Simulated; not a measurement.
How long does PBE0 take for BSi2H5O?

BSi2H5O (SMILES O=B[SiH2][SiH3]) has 9 atoms, and is taken here as neutral and with spin multiplicity 3, which need not be its ground state. A run at the PBE0/def2-TZVPD level (208 basis functions) finished in 37 s, on 2 threads of an Arm Neoverse V1.

Neighbour distances: Si–Si 2.35 Å, B–Si 1.99 Å, B–O 1.20 Å, Si–H 1.49 Å. Single point, computed with an electronic-structure code. Settings: def2-TZVPD (208 functions); unrestricted. PBE0 took 37 s on 2 threads of an Arm Neoverse V1. Result: energy −681.58112 hartree.

Another geometry was used too. Neighbour distances: Si–Si 2.32 Å, B–Si 1.94 Å, B–O 1.19 Å, Si–H 1.46 to 1.48 Å. Single point, run with an electronic-structure code. Settings: def2-SVP (89 functions); unrestricted; no search from other starts. r²SCAN-D4 took 5.4 s on 2 threads of an Arm Neoverse V1. Result: energy −681.51076 hartree.

The PBE0/def2-TZVPD run was launched with:
    dft run input.yaml --threads 2 --pin off --max-ram 4350MiB --events-out events.jsonl --progress --plain --runs-dir runs

Each time is the wall time of a single run on a host shared with other jobs, which makes it rough. The program was a development build of December 2026, and later builds may differ in speed. Unless noted, its times include a search for a lower state from other starts. Results belong to these settings; their convergence is not shown here.
